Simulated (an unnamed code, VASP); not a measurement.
How long does HSE06 take for Cu16CO?

The system is a slab of composition Cu16CO. A run at the HSE06 level (18 atoms, 6×6×1 k mesh) finished in 11 min in the unnamed code, on 8 threads of an Arm Neoverse N1.

Cell: 18 atoms, edges of 5.112, 5.112 and 24.261 Å, angles of 90°, 90° and 60°. Single points with forces, computed with the unnamed code. Settings: a 6×6×1 k mesh; no spin polarisation.

Method      Basis        Gap (eV)  Largest force (eV/Å)  Wall time  Hardware
PBE-D3(BJ)  PAW, 420 eV  none      0.219                 16 s       8 threads, Arm Neoverse V1
r²SCAN      PAW, 500 eV  none      1.040                 27 s       8 threads, Arm Neoverse V1
HSE06       PAW, 420 eV  none      2.023                 11 min     8 threads, Arm Neoverse N1

No ratio to PBE-D3(BJ) is drawn for r²SCAN or HSE06, since the runs differ in hardware or settings.

The cell is the same as above. Single points with forces and stress, run with VASP 6.6.1. Settings: plane waves to 520 eV with PAW (C, Cu, O); a 6×6×1 k mesh; no spin polarisation. Each one ran with one NVIDIA H100 GPU and 1 MPI rank on an Intel Xeon Platinum 8481C (Sapphire Rapids).

Method  Gap (eV)  Largest force (eV/Å)
LDA     none      0.534
r²SCAN  none      0.284

The HSE06 run was launched with:
    dft run input.yaml --threads 8 --pin off --max-ram 20480MiB --backend cpu --events-out ev --progress --plain --runs-dir out

Each time is the wall time of a single run on a shared host, where other jobs can slow it. The unnamed code was a development build of December 2026, and later builds may differ in speed. Results belong to these settings; their convergence is not shown here.
